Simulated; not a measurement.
# What PBE and r²SCAN cost for Sr2AlO

The system is a crystal of composition Sr2AlO. A run at the r²SCAN level (8 atoms, 8×8×8 k mesh) finished in 3.2 min, on 1 thread of an AMD EPYC 9R45 (Zen 5). Every run below took under five minutes.

Cell: 8 atoms, space group C2/m, edges of 11.405, 11.405 and 4.617 Å, angles of 91°, 91° and 21.2°, 27.17 Å³ per atom. Single points with forces, stress, bands on a path, DOS, Bader charges and populations, run with an electronic-structure code. Settings: an 8×8×8 k mesh; no spin polarisation. Each run used 1 thread of an AMD EPYC 9R45 (Zen 5).

| Method | Basis | Gap (eV) | Pressure (GPa) | Largest force (eV/Å) | Wall time | Notes |
| --- | --- | --- | --- | --- | --- | --- |
| PBE | PAW, 420 eV | none | 0.0 | 0.002 | 2.0 min | also fields on a grid |
| r²SCAN | PAW, 500 eV | none | −0.4 | 0.061 | 3.2 min |  |

No ratio is drawn from the two times, since the runs differ in settings.

The r²SCAN run was launched with `dft run input.yaml --threads 1 --pin off --max-ram 2560MiB --backend cpu --events-out ev --progress --plain --runs-dir out`.

Each time is the wall time of a single run on a host shared with other jobs, which makes it rough. The times of the program are those of a development build of December 2026. The results hold for the settings shown, and need not be converged.
